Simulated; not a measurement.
# C6H2N2Se: results and run times by method

C6H2N2Se (SMILES N#Cc1c[se]c(C#N)c1) has 11 atoms, and is taken here as neutral and with spin multiplicity 1. A run at the CCSD(T)/def2-SVP level (154 basis functions) needed 2.0 min, on 2 threads of an Arm Neoverse V2. Every run below took under five minutes.

Neighbour distances: C–Se 1.84 to 1.88 Å, C–N 1.17 Å, C–C 1.38 to 1.43 Å, C–H 1.09 Å. Single points, computed with an electronic-structure code. Each run used 2 threads of an Arm Neoverse V2.

| Method | Basis | Energy (hartree) | Correlation energy (hartree) | Wall time | Notes |
| --- | --- | --- | --- | --- | --- |
| MP2 | def2-TZVPP (324 functions) | −2738.75218 | −1.56623 | 24 s | 17 frozen orbitals |
| CCSD(T) | def2-SVP (154 functions) | −2737.88619 | −1.38206 | 2.0 min | 17 frozen orbitals |

No cost ratio is given, since the runs differ in settings.

Another geometry was used too. Neighbour distances: C–Se 1.84 to 1.88 Å, C–N 1.15 Å, C–C 1.37 to 1.42 Å, C–H 1.08 Å. Single point, run with an electronic-structure code. Settings: def2-SVP (154 functions); no search from other starts. r²SCAN-D4 took 4.8 s on 2 threads of an Arm Neoverse V2. Result: energy −2740.10205 hartree, HOMO–LUMO gap 3.83 eV.

The CCSD(T)/def2-SVP run was launched with `dft run input.yaml --threads 2 --pin off --max-ram 5220MiB --events-out events.jsonl --progress --plain --runs-dir runs`.

Each time is the wall time of a single run on a host shared with other jobs, which makes it rough. The times of the program are those of a development build of December 2026. Unless noted, its times include a search for a lower state from other starts. The results hold for the settings shown, and need not be converged.
